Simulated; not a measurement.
Timings for C2H8BGaS: HF and r²SCAN

C2H8BGaS has 13 atoms, and is taken here as neutral and with spin multiplicity 1. A run at the r²SCAN-D4/def2-SVP level (132 basis functions) finished in 1.5 s, on 2 threads of an Intel Xeon 6975P-C (Granite Rapids). Every run below took under ten seconds.

Neighbour distances include: Ga–S 2.57 Å, Ga–C 2.03 to 2.07 Å, C–S 1.88 Å, B–C 1.53 Å. Single points, run with an electronic-structure code. Each one ran with 2 threads of an Intel Xeon 6975P-C (Granite Rapids).

Method     Basis                     Energy (hartree)  HOMO–LUMO gap (eV)  Wall time  Notes
r²SCAN-D4  def2-SVP (132 functions)  −2428.34068       4.71                1.5 s      no search from other starts
HF         STO-3G (50 functions)     −2397.87604       –                   0.34 s

No cost ratio is given, since the runs differ in settings.

The r²SCAN-D4/def2-SVP run was launched with:
    dft run input.yaml --threads 2 --pin off --max-ram 5220MiB --events-out events.jsonl --progress --plain --runs-dir runs

Times are wall-clock times, each measured once on a host shared with other jobs, which makes it rough. The program was a development build of December 2026, and later builds may differ in speed. Unless noted, its times include a search for a lower state from other starts. Results belong to these settings; their convergence is not shown here.
